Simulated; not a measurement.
# Timings for C2H3F2O: r²SCAN, MP2 and more

C2H3F2O (SMILES O[C+](F)CF) has 8 atoms, and is taken here with a charge of +1 and with spin multiplicity 1. A run at the MP2/def2-TZVPP level (197 basis functions) needed 5.4 s, on 1 thread of an AMD EPYC (Zen 3). Every run below took under ten seconds.

Neighbour distances include: C–F 1.27 to 1.34 Å, C–O 1.26 Å, C–C 1.49 Å, O–H 0.99 Å. Single points, run with an electronic-structure code. Each one ran with 1 thread of an AMD EPYC (Zen 3).
- PBE0 (def2-TZVPD, 221 functions; also forces): 9.0 s; energy −352.38927 hartree, HOMO–LUMO gap 7.42 eV
- MP2 (def2-TZVPP, 197 functions; 5 frozen orbitals): 5.4 s; energy −352.09933 hartree, correlation energy −1.02823 hartree
- CCSD(T) (def2-SVP, 85 functions; 5 frozen orbitals): 9.3 s; energy −351.48219 hartree, correlation energy −0.84735 hartree

No ratio to PBE0/def2-TZVPD is drawn for MP2/def2-TZVPP or CCSD(T)/def2-SVP, since the runs differ in settings.

Another geometry was used too. Neighbour distances include: C–F 1.29 to 1.34 Å, C–O 1.24 Å, C–C 1.47 Å, O–H 0.99 Å. Single point, run with an electronic-structure code. Settings: def2-SVP (85 functions); no search from other starts. r²SCAN-D4 took 4.5 s on 1 thread of an AMD EPYC (Zen 3). Result: energy −352.15798 hartree.

The MP2/def2-TZVPP run was launched with `dft run input.yaml --threads 1 --pin off --max-ram 2610MiB --events-out events.jsonl --progress --plain --runs-dir runs`.

Each time is the wall time of a single run on a shared host, where other jobs can slow it. The times of the program are those of a development build of December 2026. Unless noted, its times include a search for a lower state from other starts. The results hold for the settings shown, and need not be converged.
